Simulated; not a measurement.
Timings for CrB4: PBE, r²SCAN and more

The system is a crystal of composition CrB4. A relaxation of cell and atoms at the r²SCAN level (10 atoms, 8×8×12 k mesh) needed 4.0 min, on 2 threads of an Arm Neoverse V1. Every run below took under five minutes.

Starting cell: 10 atoms, space group Pnnm, edges of 4.720, 5.469 and 2.850 Å, angles of 90°, 7.36 Å³ per atom. Relaxations of cell and atoms, computed with an electronic-structure code. Settings: an 8×8×12 k mesh; no spin polarisation. Hardware for each run: 2 threads of an Arm Neoverse V1.

Method      Basis        Relaxed volume (Å³/atom)  Gap (eV)  Wall time  Notes
PBE-D3(BJ)  PAW, 420 eV  7.18                      none      2.2 min
PBEsol      PAW, 420 eV  7.21                      none      2.3 min
r²SCAN      PAW, 500 eV  7.29                      none      4.0 min    also fields on a grid

No ratio to PBE-D3(BJ) is drawn for r²SCAN, since the runs differ in settings.

The r²SCAN run was launched with:
    dft run input.yaml --threads 2 --pin off --max-ram 5120MiB --backend cpu --events-out ev --progress --plain --runs-dir out

Each time is the wall time of a single run on a host shared with other jobs, which makes it rough. The program was a development build of December 2026, and later builds may differ in speed. Results belong to these settings; their convergence is not shown here.
